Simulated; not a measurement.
# How long does BCCD(T) take for CH7AlOSi?

CH7AlOSi has 11 atoms, and is taken here with a charge of +1 and with spin multiplicity 2. A run at the BCCD(T)/def2-mTZVPP level (127 basis functions) finished in 2.0 min, on 2 threads of an Intel Xeon 6975P-C (Granite Rapids).

Neighbour distances include: Si–C 1.88 Å, Al–C 1.97 Å, C–O 1.44 Å, Si–H 1.49 Å. Single point, run with an electronic-structure code. Settings: aug-cc-pVDZ (163 functions); unrestricted. ωB97M-V took 78 s on 2 threads of an Intel Xeon 6975P-C (Granite Rapids). Result: energy −648.97348 hartree.

Another geometry was used too. Neighbour distances include: Si–C 1.95 Å, Al–C 1.97 Å, C–O 1.41 Å, Si–H 1.45 to 1.50 Å. The geometry need not be a minimum. Single point, run with an electronic-structure code. Settings: def2-mTZVPP (127 functions); restricted open-shell. BCCD(T) (12 frozen orbitals) took 2.0 min on 2 threads of an Intel Xeon 6975P-C (Granite Rapids). Result: energy −647.90885 hartree, correlation energy −0.57551 hartree.

The BCCD(T)/def2-mTZVPP run was launched with `dft run in.yaml --threads 2 --pin off --events-out ev --progress --plain --max-ram 4352MiB`.

Each time is the wall time of a single run on a host shared with other jobs, which makes it rough. The times of the program are those of a development build of December 2026. Unless noted, its times include a search for a lower state from other starts. Results belong to these settings; their convergence is not shown here.
